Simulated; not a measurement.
# How long does CCSD(T) take for C3H8F2Si2?

C3H8F2Si2 (SMILES F[SiH2]CC=C(F)[SiH3]) has 15 atoms, and is taken here as neutral and with spin multiplicity 3, which need not be its ground state. A run at the CCSD(T)/def2-SVP level (146 basis functions) finished in 3.1 min, on 2 threads of an Intel Xeon at 2.7 GHz. Every run below took under five minutes.

Neighbour distances include: Si–F 1.63 Å, Si–C 1.87 to 1.89 Å, C–F 1.37 Å, C–C 1.45 to 1.49 Å. Single points, run with an electronic-structure code. Settings: unrestricted. Each run used 2 threads of an Intel Xeon at 2.7 GHz.
- MP2 (def2-TZVPP, 351 functions; 15 frozen orbitals): 30 s; energy −896.32492 hartree, correlation energy −1.19234 hartree
- CCSD(T) (def2-SVP, 146 functions; 15 frozen orbitals): 3.1 min; energy −895.56955 hartree, correlation energy −1.03173 hartree

No cost ratio is given, since the runs differ in settings.

The CCSD(T)/def2-SVP run was launched with `dft run input.yaml --threads 2 --pin off --max-ram 5220MiB --events-out events.jsonl --progress --plain --runs-dir runs`.

Each time is the wall time of a single run on a host shared with other jobs, which makes it rough. The program was a development build of December 2026, and later builds may differ in speed. Unless noted, its times include a search for a lower state from other starts. The results hold for the settings shown, and need not be converged.
